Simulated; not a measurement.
# HfO: results and run times by method

HfO has 2 atoms, and is taken here with a charge of +1 and with spin multiplicity 8, which need not be its ground state. A run at the CCSD(T)/def2-QZVPP level (138 basis functions) needed 25 s, on one NVIDIA H100 GPU and 2 threads of an AMD EPYC 7R13 (Zen 3). Every run below took under a minute.

Neighbour distances: Hf–O 2.58 Å. Single points, run with an electronic-structure code. Settings: unrestricted; core potential.

| Method | Basis | Energy (hartree) | Correlation energy (hartree) | Wall time | Hardware | Notes |
| --- | --- | --- | --- | --- | --- | --- |
| PBE | def2-SVP (46 functions) | −122.20653 | – | 14 s | 1 thread, Arm Neoverse V2 |  |
| r²SCAN | def2-SVP (46 functions) | −122.27524 | – | 21 s | 1 thread, Arm Neoverse V2 | also forces |
| HF | def2-SVP (46 functions) | −121.57266 | – | 1.3 s | 1 thread, Arm Neoverse V2 |  |
| B3LYP | def2-SVP (46 functions) | −122.27964 | – | 2.9 s | 1 thread, Arm Neoverse V2 |  |
| BHLYP | def2-SVP (46 functions) | −122.15467 | – | 3.9 s | 1 thread, Arm Neoverse V2 |  |
| r²SCAN0 | def2-SVP (46 functions) | −122.23541 | – | 7.5 s | 1 thread, Arm Neoverse V2 |  |
| B2PLYP | def2-SVP (46 functions) | −122.04166 | – | 5.5 s | 1 thread, Arm Neoverse V2 | 5 frozen orbitals |
| RPA@PBE | def2-SVP (46 functions) | −121.78683 | −0.22332 | 16 s | 1 thread, Arm Neoverse V2 | 5 frozen orbitals |
| CCSD | def2-SVP (46 functions) | −121.68510 | −0.11245 | 15 s | 1 thread, Arm Neoverse V2 | 5 frozen orbitals |
| CCSD(T) | def2-SVP (46 functions) | −121.68614 | −0.11348 | 18 s | 1 thread, Arm Neoverse V2 | 5 frozen orbitals; also forces |
| CCSD(T) | def2-QZVPP (138 functions) | −121.86005 | −0.16369 | 25 s | 1 × NVIDIA H100 + 2 threads, AMD EPYC 7R13 (Zen 3) | 5 frozen orbitals |
| CCSDT(Q) | def2-SVP (46 functions) | −121.68643 | −0.11376 | 35 s | 1 thread, Arm Neoverse V2 | 5 frozen orbitals |

No ratio to PBE/def2-SVP is drawn for the higher levels, because of different hardware or settings or searches for a lower state. CCSDT(Q)/def2-SVP lies 0.29 millihartree below CCSD(T)/def2-SVP.

The CCSD(T)/def2-QZVPP run was launched with `dft run in.yaml --threads 2 --pin off --events-out ev --progress --plain --max-ram 16896MiB --backend cuda --devices 0, --max-vram 18GiB`.

Each time is the wall time of a single run on a host shared with other jobs, which makes it rough. Other jobs may have used the GPU too. The times of the program are those of a development build of December 2026. Unless noted, its times include a search for a lower state from other starts. The results hold for the settings shown, and need not be converged.
